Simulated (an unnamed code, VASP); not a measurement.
# How long does r²SCAN take for Ta3Ru4?

The system is a slab of composition Ta3Ru4. A relaxation of the atoms at the r²SCAN level (7 atoms, 11×11×1 k mesh) finished in 4.4 min in the unnamed code, on 2 threads of an Arm Neoverse V1.

Starting cell: 7 atoms, edges of 3.155, 3.155 and 24.465 Å, angles of 90°. Relaxation of the atoms, computed with the unnamed code. Further output: fields on a grid. Settings: plane waves to 500 eV with PAW; an 11×11×1 k mesh; no spin polarisation. r²SCAN took 4.4 min on 2 threads of an Arm Neoverse V1. Result: no gap.

Another structure of this composition: 7 atoms, edges of 3.187, 3.187 and 26.561 Å, angles of 90°. Single point with forces, stress and fields on a grid, computed with VASP 6.6.1. Settings: plane waves to 400 eV with PAW (Ru_pv, Ta_pv); a 16×16×1 k mesh; no spin polarisation; LDA. Result: no gap, largest force 3.527 eV/Å.

The forces show that the atoms are well away from equilibrium.

The r²SCAN run was launched with `dft run input.yaml --threads 2 --pin off --max-ram 5120MiB --backend cpu --events-out ev --progress --plain --runs-dir out`.

Times are wall-clock times, each measured once on a shared host, where other jobs can slow it. The unnamed code was a development build of December 2026, and later builds may differ in speed. The results hold for the settings shown, and need not be converged.
